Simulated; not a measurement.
# The cost of calculations on ScSi53O108

The system is a supercell of composition ScSi53O108. A run at the HSE06 level (162 atoms, 1×1×1 shifted k mesh) took 3.0 min, on one NVIDIA GB200 GPU and 8 threads of an Arm Neoverse V2. Every run below took under five minutes.

Cell: 162 atoms, edges of 14.852, 14.852 and 10.886 Å, angles of 90°, 90° and 120°, 12.84 Å³ per atom. Single point with forces, populations and analysis of states, computed with an electronic-structure code. Settings: plane waves to 420 eV with PAW; a 1×1×1 shifted k mesh; spin-polarised; symmetry off. HSE06 took 3.0 min on one NVIDIA GB200 GPU and 8 threads of an Arm Neoverse V2. Result: gap 0.55 eV, largest force 0.780 eV/Å, net moment 1.00 μB.

The forces show that the atoms are well away from equilibrium.

Starting cell: 162 atoms, edges of 14.852, 14.852 and 10.886 Å, angles of 90°, 90° and 120°, 12.84 Å³ per atom. Its atoms' positions may differ from those above. Relaxation of the atoms, run with an electronic-structure code. Further output: populations. Settings: plane waves to 420 eV with PAW; a 1×1×1 shifted k mesh; spin-polarised; symmetry off. PBEsol took 17 s on one NVIDIA GB200 GPU and 8 threads of an Arm Neoverse V2. Result: gap 0.10 eV, net moment 1.00 μB.

The HSE06 run was launched with `dft run in.yaml --threads 8 --pin off --max-ram 118750MiB --runs-dir r --events-out ev --progress --plain --backend cuda --devices 0, --max-vram 170GiB`.

Each time is the wall time of a single run on a shared host, where other jobs can slow it. Other jobs may have used the GPU too. The times of the program are those of a development build of December 2026. With spin, its times can include a search for a lower state. Gaps lie between the cell's highest filled and lowest empty level on the k mesh. The results hold for the settings shown, and need not be converged.
